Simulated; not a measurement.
# B2Cl4F2: results and run times by method

B2Cl4F2 (SMILES F[B-]1(F)[Cl+][B-](Cl)(Cl)[Cl+]1) has 8 atoms, and is taken here as neutral and with spin multiplicity 1. A run at the CCSD(T)/def2-SVP level (128 basis functions) needed 8.1 s, on 2 threads of an AMD EPYC 9R45 (Zen 5).

Neighbour distances: B–Cl 1.77 to 1.99 Å, B–F 1.32 Å. Single points, run with an electronic-structure code. Each run used 2 threads of an AMD EPYC 9R45 (Zen 5).

| Method | Basis | Energy (hartree) | Correlation energy (hartree) | HOMO–LUMO gap (eV) | Dipole (D) | Wall time | Notes |
| --- | --- | --- | --- | --- | --- | --- | --- |
| PBE0 | def2-SVPD (194 functions) | −2088.86598 | – | 7.87 | 0.06 | 3.3 s | also forces |
| MP2 | def2-TZVPP (292 functions) | −2088.11421 | −1.46920 | – | – | 4.5 s | 24 frozen orbitals |
| CCSD(T) | def2-SVP (128 functions) | −2086.87996 | −1.16117 | – | – | 8.1 s | 24 frozen orbitals |

No ratio to PBE0/def2-SVPD is drawn for MP2/def2-TZVPP or CCSD(T)/def2-SVP, since the runs differ in settings.

Another geometry was used too. Neighbour distances: B–Cl 1.75 to 2.02 Å, B–F 1.32 Å. Single point, computed with an electronic-structure code. Settings: def2-SVP (128 functions); no search from other starts. r²SCAN-D4 took 1.0 s on 2 threads of an AMD EPYC 9R45 (Zen 5). Result: energy −2089.46678 hartree, HOMO–LUMO gap 6.58 eV.

The CCSD(T)/def2-SVP run was launched with `dft run input.yaml --threads 2 --pin off --max-ram 6090MiB --events-out events.jsonl --progress --plain --runs-dir runs`.

Each time is the wall time of a single run on a host shared with other jobs, which makes it rough. The program was a development build of December 2026, and later builds may differ in speed. Unless noted, its times include a search for a lower state from other starts. The results hold for the settings shown, and need not be converged.
